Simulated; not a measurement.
# What r²SCAN and HSE06 cost for GaGe127

The system is a supercell of composition GaGe127 with a charge of +1 per cell. A run at the HSE06 level (128 atoms, 1×1×1 shifted k mesh) took 4.2 min, on one NVIDIA GB200 GPU and 8 threads of an Arm Neoverse V2. Every run below took under five minutes.

Cell: 128 atoms, edges of 16.053 Å, angles of 60°, 22.85 Å³ per atom. Single points with forces, populations and analysis of states, computed with an electronic-structure code. Settings: a 1×1×1 shifted k mesh; no spin polarisation; symmetry off. Each one ran with one NVIDIA GB200 GPU and 8 threads of an Arm Neoverse V2.
- r²SCAN (plane waves to 500 eV with PAW): 14 s; gap 0.05 eV, largest force 0.070 eV/Å
- HSE06 (plane waves to 420 eV with PAW): 4.2 min; largest force 0.165 eV/Å

No ratio is drawn from the two times, since the runs differ in settings. At one k point in this cell, the results of HSE06 may be off.

The HSE06 run was launched with `dft run in.yaml --threads 8 --pin off --max-ram 118750MiB --runs-dir r --events-out ev --progress --plain --backend cuda --devices 0, --max-vram 170GiB`.

Each time is the wall time of a single run on a host shared with other jobs, which makes it rough. Other jobs may have used the GPU too. The times of the program are those of a development build of December 2026. Gaps lie between the cell's highest filled and lowest empty level on the k mesh. The results hold for the settings shown, and need not be converged.
